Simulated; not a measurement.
How long does PBE0-DH take for C6H8?

C6H8 has 14 atoms, and is taken here with a charge of +1 and with spin multiplicity 2. A run at the PBE0-DH/def2-mTZVP level (138 basis functions) took 2.2 s, on 4 threads of an Intel Xeon 6975P-C (Granite Rapids). Every run below took under a minute.

Neighbour distances: C–C 1.31 to 1.59 Å, C–H 1.09 Å. Single point, computed with an electronic-structure code. Settings: def2-mTZVP (138 functions); unrestricted. PBE0-DH (6 frozen orbitals) took 2.2 s on 4 threads of an Intel Xeon 6975P-C (Granite Rapids). Result: energy −232.75399 hartree.

Another geometry was used too. Neighbour distances: C–C 1.30 to 1.72 Å, C–H 0.60 to 1.32 Å. No bond of normal length joins C6H6, H and H, which come within 1.35 Å. The geometry need not be a minimum. Single point, computed with an electronic-structure code. Settings: cc-pVDZ (124 functions); unrestricted. ωB97 took 16 s on 4 threads of an Intel Xeon 6975P-C (Granite Rapids). Result: energy −232.25711 hartree.

The PBE0-DH/def2-mTZVP run was launched with:
    dft run in.yaml --threads 4 --pin off --events-out ev --progress --plain --max-ram 10444MiB

Times are wall-clock times, each measured once on a shared host, where other jobs can slow it. The times of the program are those of a development build of December 2026. Unless noted, its times include a search for a lower state from other starts. The results hold for the settings shown, and need not be converged.
